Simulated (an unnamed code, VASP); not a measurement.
Si48CNH21 at 5 levels of theory: results, times and hardware

The system is a slab of composition Si48CNH21. A run at the HSE06-D3(BJ) level (71 atoms, 1×1×1 k mesh) needed 5.3 s in the unnamed code, on one NVIDIA H100 GPU and 4 threads of an AMD EPYC 7R13 (Zen 3).

Cell: 71 atoms, edges of 10.862, 10.862 and 23.428 Å, angles of 90°. Single points, run with the unnamed code. Settings: a 1×1×1 k mesh; no spin polarisation. Each run used one NVIDIA H100 GPU and 4 threads of an AMD EPYC 7R13 (Zen 3).

Method         Basis        Gap (eV)  Largest force (eV/Å)  Wall time  Notes
PBE            PAW, 420 eV  0.49      0.362                 1.8 s      also forces
revPBE-D3(BJ)  PAW, 420 eV  0.49      0.317                 1.7 s      also forces
r²SCAN         PAW, 500 eV  0.56      0.490                 3.3 s      also forces
HSE06-D3(BJ)   PAW, 420 eV  0.87      –                     5.3 s

No ratio to PBE is drawn for r²SCAN or HSE06-D3(BJ), since the runs differ in settings. From PBE to HSE06-D3(BJ) the gap goes from 0.49 to 0.87 eV.

Cell: 71 atoms, edges of 10.862, 10.862 and 23.428 Å, angles of 90°. Its atoms' positions may differ from those above. Single points with forces and stress, run with VASP 6.6.1. Settings: a 1×1×1 k mesh; no spin polarisation.

Method        Basis                      Gap (eV)  Largest force (eV/Å)  Hardware                                              Notes
PBE-D4        PAW (C, H, N, Si), 520 eV  –         0.326                 1 MPI rank, AMD EPYC (Zen 5)
r²SCAN        PAW (C, H, N, Si), 580 eV  0.64      0.502                 1 MPI rank, AMD EPYC (Zen 5)
HSE06-D3(BJ)  PAW (C, H, N, Si), 520 eV  1.02      0.530                 1 × NVIDIA H100 + 4 MPI ranks, AMD EPYC 7R13 (Zen 3)  PRECFOCK = Fast

Each step of the HSE06-D3(BJ) (VASP) run was launched with:
    mpirun -np 4 vasp_gam > vasp.out

Times are wall-clock times, each measured once on a host shared with other jobs, which makes it rough. Other jobs may have used the GPU too. The times of the unnamed code are those of a development build of December 2026. Gaps lie between the cell's highest filled and lowest empty level on the k mesh. The results hold for the settings shown, and need not be converged.
